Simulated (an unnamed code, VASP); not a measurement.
# The cost of calculations on TiS

The system is a crystal of composition TiS. A run at the r²SCAN+U level (4 atoms, 7×7×3 k mesh) needed 3.8 min in VASP, with 1 MPI rank on an Intel Xeon 6975P-C (Granite Rapids).

Cell: 4 atoms, space group P6_3/mmc, edges of 3.300, 3.300 and 6.440 Å, angles of 90°, 90° and 120°, 15.18 Å³ per atom. Single points with forces, stress and populations, computed with VASP 6.6.1. Settings: a 7×7×3 k mesh; spin-polarised.

| Method | Basis | Gap (eV) | Pressure (GPa) | Wall time | Hardware | Notes |
| --- | --- | --- | --- | --- | --- | --- |
| PBE | PAW (S, Ti_sv), 520 eV | none | −2.6 | 3.0 min | 1 MPI rank, AMD EPYC 7R13 (Zen 3) |  |
| r²SCAN+U | PAW (S, Ti_sv), 550 eV | none | 1.7 | 3.8 min | 1 MPI rank, Intel Xeon 6975P-C (Granite Rapids) | U = 3 eV on Ti |

No cost ratio is given, since the runs differ in hardware and settings. The time of r²SCAN+U includes a first step with PBE, which took 50 s.

Starting cell: 4 atoms, space group P6_3/mmc, edges of 3.454, 3.454 and 6.222 Å, angles of 90°, 90° and 120°, 16.07 Å³ per atom. Relaxation of cell and atoms, computed with the unnamed code. Further output: populations. Settings: plane waves to 500 eV with PAW; a 12×12×8 k mesh; spin-polarised; r²SCAN. Result: relaxed volume 14.83 Å³/atom, no gap.

Each step of the r²SCAN+U run was launched with `mpirun -np 1 vasp_std > vasp.out`.

Times are wall-clock times, each measured once on a shared host, where other jobs can slow it. The unnamed code was a development build of December 2026. Some runs may not have reached the lowest state. The results hold for the settings shown, and need not be converged.
